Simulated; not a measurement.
How long does CCSD(T) take for NHSO2?

NHSO2 (SMILES O=NSO) has 5 atoms, and is taken here as neutral and with spin multiplicity 1. A run at the CCSD(T)/def2-TZVPP level (149 basis functions) finished in 72 s, on 1 thread of an Intel Xeon at 2.5 GHz (Skylake/Cascade Lake). Every run below took under five minutes.

Neighbour distances: S–O 1.71 Å, N–S 1.51 Å, N–O 1.20 Å, O–H 0.96 Å. Single points, computed with an electronic-structure code. Each one ran with 1 thread of an Intel Xeon at 2.5 GHz (Skylake/Cascade Lake).

Method     Basis                    Energy (hartree)  Wall time  Notes
r²SCAN-D4  def2-SVP (65 functions)  −603.46479        2.5 s      no search from other starts
HF         STO-3G (25 functions)    −594.97565        0.33 s

No ratio is drawn from the two times, since the runs differ in settings.

Another geometry was used too. Neighbour distances: S–O 1.67 Å, N–S 1.88 Å, N–O 1.18 Å, O–H 0.97 Å. Single point, run with an electronic-structure code. Settings: def2-TZVPP (149 functions). CCSD(T) (8 frozen orbitals) took 72 s on 1 thread of an Intel Xeon at 2.5 GHz (Skylake/Cascade Lake). Result: energy −603.16462 hartree, correlation energy −0.90738 hartree.

The CCSD(T)/def2-TZVPP run was launched with:
    dft run input.yaml --threads 1 --pin off --max-ram 2610MiB --events-out events.jsonl --progress --plain --runs-dir runs

Times are wall-clock times, each measured once on a shared host, where other jobs can slow it. The program was a development build of December 2026, and later builds may differ in speed. Unless noted, its times include a search for a lower state from other starts. Results belong to these settings; their convergence is not shown here.
